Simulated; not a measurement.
# How long does CCSD(T) take for C4H8SeSi?

C4H8SeSi has 14 atoms, and is taken here as neutral and with spin multiplicity 1. A run at the CCSD(T)/def2-SVP level (146 basis functions) took 32 s, on 4 threads of an Arm Neoverse V1. Every run below took under a minute.

Neighbour distances include: Si–Se 2.31 Å, Si–C 1.88 to 2.31 Å, C–C 1.37 to 1.52 Å, Se–H 1.48 Å. Single points, run with an electronic-structure code. Hardware for each run: 4 threads of an Arm Neoverse V1.
- MP2 (def2-TZVPP, 326 functions; 18 frozen orbitals): 11 s; energy −2846.02253 hartree, correlation energy −1.05342 hartree
- CCSD(T) (def2-SVP, 146 functions; 18 frozen orbitals): 32 s; energy −2845.36353 hartree, correlation energy −0.96528 hartree

No ratio is drawn from the two times, since the runs differ in settings.

The CCSD(T)/def2-SVP run was launched with `dft run input.yaml --threads 4 --pin off --max-ram 7830MiB --events-out events.jsonl --progress --plain --runs-dir runs`.

Each time is the wall time of a single run on a host shared with other jobs, which makes it rough. The program was a development build of December 2026, and later builds may differ in speed. Unless noted, its times include a search for a lower state from other starts. The results hold for the settings shown, and need not be converged.
